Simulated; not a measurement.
# What HF and PBE0 cost for C2H6GeNP

C2H6GeNP (SMILES N#C[CH2][GeH2][PH2]) has 11 atoms, and is taken here as neutral and with spin multiplicity 1. A run at the PBE0/cc-pVQZ level (472 basis functions) needed 21 s, on 4 threads of an Arm Neoverse V1. Every run below took under a minute.

Neighbour distances include: Ge–P 2.30 Å, Ge–C 2.02 Å, C–N 1.14 Å, C–C 1.42 Å. Single points, computed with an electronic-structure code.

| Method | Basis | Energy (hartree) | HOMO–LUMO gap (eV) | Dipole (D) | Wall time | Hardware | Notes |
| --- | --- | --- | --- | --- | --- | --- | --- |
| HF | pcseg-3 (510 functions) | −2549.87033 | 12.13 | – | 9.3 s | 4 threads, Arm Neoverse V2 |  |
| PBE0 | cc-pVQZ (472 functions) | −2552.47831 | 7.59 | 3.62 | 21 s | 4 threads, Arm Neoverse V1 | also forces |

No cost ratio is given, since the runs differ in hardware and settings.

The PBE0/cc-pVQZ run was launched with `dft run input.yaml --threads 4 --pin off --max-ram 10800MiB --backend cpu --events-out ev --progress --plain --runs-dir out`.

Each time is the wall time of a single run on a host shared with other jobs, which makes it rough. The program was a development build of December 2026, and later builds may differ in speed. Unless noted, its times include a search for a lower state from other starts. Results belong to these settings; their convergence is not shown here.
